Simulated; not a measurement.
# CH5BFSi: results and run times by method

CH5BFSi (SMILES [CH2]B[SiH2]F) has 9 atoms, and is taken here as neutral and with spin multiplicity 2. A run at the r²SCAN-D4/def2-SVP level (85 basis functions) needed 2.2 s, on 2 threads of an Arm Neoverse V1. Every run below took under ten seconds.

Neighbour distances include: Si–F 1.62 Å, B–Si 1.97 Å, B–C 1.46 Å, Si–H 1.47 Å. Single points, computed with an electronic-structure code. Settings: unrestricted. Each one ran with 2 threads of an Arm Neoverse V1.

| Method | Basis | Energy (hartree) | Wall time | Notes |
| --- | --- | --- | --- | --- |
| r²SCAN-D4 | def2-SVP (85 functions) | −454.93645 | 2.2 s | no search from other starts |
| HF | STO-3G (29 functions) | −448.27897 | 0.14 s |  |

No ratio is drawn from the two times, since the runs differ in settings.

The r²SCAN-D4/def2-SVP run was launched with `dft run input.yaml --threads 2 --pin off --max-ram 4350MiB --events-out events.jsonl --progress --plain --runs-dir runs`.

Each time is the wall time of a single run on a shared host, where other jobs can slow it. The times of the program are those of a development build of December 2026. Unless noted, its times include a search for a lower state from other starts. Results belong to these settings; their convergence is not shown here.
